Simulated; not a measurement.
# Timings for C4H6O4S: HF and r²SCAN

C4H6O4S (SMILES COS(=O)(=O)C(C)=C=O) has 15 atoms, and is taken here as neutral and with spin multiplicity 1. A run at the r²SCAN-D4/def2-SVP level (160 basis functions) finished in 0.98 s, on 4 threads of an AMD EPYC 9R45 (Zen 5).

Neighbour distances include: S–O 1.43 to 1.62 Å, C–S 1.78 Å, C–O 1.16 to 1.42 Å, C–C 1.29 to 1.49 Å. Single points, run with an electronic-structure code. Hardware for each run: 4 threads of an AMD EPYC 9R45 (Zen 5).

| Method | Basis | Energy (hartree) | Wall time | Notes |
| --- | --- | --- | --- | --- |
| r²SCAN-D4 | def2-SVP (160 functions) | −854.28590 | 0.98 s | no search from other starts |
| HF | STO-3G (55 functions) | −841.17640 | 0.18 s |  |

No cost ratio is given, since the runs differ in settings.

The r²SCAN-D4/def2-SVP run was launched with `dft run input.yaml --threads 4 --pin off --max-ram 7830MiB --events-out events.jsonl --progress --plain --runs-dir runs`.

Times are wall-clock times, each measured once on a host shared with other jobs, which makes it rough. The times of the program are those of a development build of December 2026. Unless noted, its times include a search for a lower state from other starts. The results hold for the settings shown, and need not be converged.
